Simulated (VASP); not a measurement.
# Rb3Al3Cl2 at 2 levels of theory: results, times and hardware

The system is a crystal of composition Rb3Al3Cl2. A run at the HSE06 level (8 atoms, 2×2×2 k mesh) needed 7.8 min in VASP, with 1 MPI rank on an Intel Xeon. Every run below took under ten minutes.

Cell: 8 atoms, space group R-3m, edges of 6.388, 6.388 and 8.061 Å, angles of 66.7°, 90° and 60°, 31.66 Å³ per atom. Single points with forces and stress, computed with VASP 6.6.1. Settings: no spin polarisation.

| Method | Basis | k mesh | Gap (eV) | Pressure (GPa) | Largest force (eV/Å) | Wall time | Hardware |
| --- | --- | --- | --- | --- | --- | --- | --- |
| PBE | PAW (Al, Cl, Rb_sv), 520 eV | 4×4×4 | none | 1.8 | 2.132 | 95 s | 1 MPI rank, Intel Xeon Platinum 8488C (Sapphire Rapids) |
| HSE06 | PAW (Al, Cl, Rb_sv), 400 eV | 2×2×2 | none | 1.6 | 2.223 | 7.8 min | 1 MPI rank, Intel Xeon |

No cost ratio is given, since the runs differ in hardware and settings. The forces show that the atoms are well away from equilibrium. The time of HSE06 includes a first step with PBE, which took 32 s.

Each step of the HSE06 run was launched with `mpirun -np 1 vasp_std > vasp.out`.

Each time is the wall time of a single run on a host shared with other jobs, which makes it rough. The 2×2×2 mesh is coarse, and a denser one would cost more. The results hold for the settings shown, and need not be converged.
